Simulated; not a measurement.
# Ti2H6O7 at 3 levels of theory: results, times and hardware

Ti2H6O7 has 15 atoms, and is taken here with a charge of −1 and with spin multiplicity 2. A run at the PBE0-D4/def2-SVP level (190 basis functions) finished in 27 s, on 4 threads of an Arm Neoverse V2. Every run below took under a minute.

Neighbour distances: Ti–Ti 3.07 Å, Ti–O 1.80 to 1.84 Å, Ti–H 2.37 Å, O–H 0.97 to 0.99 Å. Single points, computed with an electronic-structure code. Settings: def2-SVP (190 functions); unrestricted; no search from other starts. Each one ran with 4 threads of an Arm Neoverse V2.

| Method | Energy (hartree) | Wall time | Notes |
| --- | --- | --- | --- |
| PBE-D4 | −2227.99619 | 14 s | started from an earlier run |
| B97M-V | −2228.34776 | 39 s | started from an earlier run |
| PBE0-D4 | −2227.98383 | 27 s |  |

No ratio to PBE-D4 is drawn for B97M-V or PBE0-D4, because of different settings or a start from an earlier run. The highest filled level lies above zero in at least one run, where the extra charge is then held only by the finite basis.

The PBE0-D4 run was launched with `dft run in.yaml --threads 4 --pin off --events-out ev --progress --plain --max-ram 4787MiB`.

Times are wall-clock times, each measured once on a host shared with other jobs, which makes it rough. The times of the program are those of a development build of December 2026. Results belong to these settings; their convergence is not shown here.
